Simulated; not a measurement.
# C5H5ClO2S: results and run times by method

C5H5ClO2S (SMILES CC1=CS(=O)(=O)C=C1Cl) has 14 atoms, and is taken here as neutral and with spin multiplicity 1. A run at the CCSD(T)/def2-SVP level (159 basis functions) finished in 76 s, on 4 threads of an Arm Neoverse V1. Every run below took under five minutes.

Neighbour distances include: S–O 1.46 Å, C–Cl 1.73 Å, C–S 1.79 to 1.80 Å, C–C 1.34 to 1.50 Å. Single points, run with an electronic-structure code. Each run used 4 threads of an Arm Neoverse V1.

| Method | Basis | Energy (hartree) | Correlation energy (hartree) | Wall time | Notes |
| --- | --- | --- | --- | --- | --- |
| MP2 | def2-TZVPP (371 functions) | −1200.71978 | −1.64754 | 20 s | 17 frozen orbitals |
| CCSD(T) | def2-SVP (159 functions) | −1199.72167 | −1.40780 | 76 s | 17 frozen orbitals |

No cost ratio is given, since the runs differ in settings.

Another geometry was used too. Neighbour distances include: S–O 1.43 Å, C–Cl 1.71 Å, C–S 1.79 to 1.80 Å, C–C 1.33 to 1.49 Å. Single point, computed with an electronic-structure code. Settings: def2-SVP (159 functions); no search from other starts. r²SCAN-D4 took 3.3 s on 4 threads of an Arm Neoverse V1. Result: energy −1201.50135 hartree.

The CCSD(T)/def2-SVP run was launched with `dft run input.yaml --threads 4 --pin off --max-ram 7830MiB --events-out events.jsonl --progress --plain --runs-dir runs`.

Times are wall-clock times, each measured once on a shared host, where other jobs can slow it. The program was a development build of December 2026, and later builds may differ in speed. Unless noted, its times include a search for a lower state from other starts. The results hold for the settings shown, and need not be converged.
